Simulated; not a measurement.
# The cost of calculations on MgHg3O4

The system is a crystal of composition MgHg3O4. A run at the r²SCAN level (8 atoms, 6×6×6 k mesh) took 21 s, on 2 threads of an Arm Neoverse V1. Every run below took under a minute.

Cell: 8 atoms, space group P-43m, edges of 5.043 Å, angles of 90°, 16.03 Å³ per atom. Single points with forces, stress and bands on a path, run with an electronic-structure code. Settings: a 6×6×6 k mesh; no spin polarisation. Hardware for each run: 2 threads of an Arm Neoverse V1.

| Method | Basis | Gap (eV) | Pressure (GPa) | Largest force (eV/Å) | Wall time |
| --- | --- | --- | --- | --- | --- |
| PBE | PAW, 420 eV | none | 3.9 | 0.019 | 9.2 s |
| r²SCAN | PAW, 500 eV | none | 0.0 | 0.012 | 21 s |

No ratio is drawn from the two times, since the runs differ in settings.

The r²SCAN run was launched with `dft run input.yaml --threads 2 --pin off --max-ram 3686MiB --backend cpu --events-out ev --progress --plain --runs-dir out`.

Times are wall-clock times, each measured once on a shared host, where other jobs can slow it. The times of the program are those of a development build of December 2026. Results belong to these settings; their convergence is not shown here.
